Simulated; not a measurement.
# How long does PBE0 take for C5H3N3O3Sn?

C5H3N3O3Sn has 15 atoms, and is taken here with a charge of −1 and with spin multiplicity 2. A run at the PBE0-D4/def2-TZVP level (409 basis functions) needed 75 s, on 4 threads of an Arm Neoverse V1. Every run below took under five minutes.

Neighbour distances include: Sn–N 2.01 Å, Sn–C 2.09 Å, C–O 1.17 Å, C–N 1.21 Å. Single points, computed with an electronic-structure code. Settings: def2-TZVP (409 functions); unrestricted; no search from other starts; core potential. Each one ran with 4 threads of an Arm Neoverse V1.
- PBE-D4 (started from an earlier run): 18 s; energy −796.24872 hartree
- HF (started from an earlier run): 55 s; energy −792.65890 hartree
- PBE0-D4: 75 s; energy −796.23079 hartree

No ratio to PBE-D4 is drawn for PBE0-D4, since the runs differ in settings. The highest filled level lies above zero in at least one run, where the extra charge is then held only by the finite basis.

The PBE0-D4 run was launched with `dft run in.yaml --threads 4 --pin off --events-out ev --progress --plain --max-ram 6963MiB`.

Each time is the wall time of a single run on a shared host, where other jobs can slow it. The program was a development build of December 2026, and later builds may differ in speed. The results hold for the settings shown, and need not be converged.
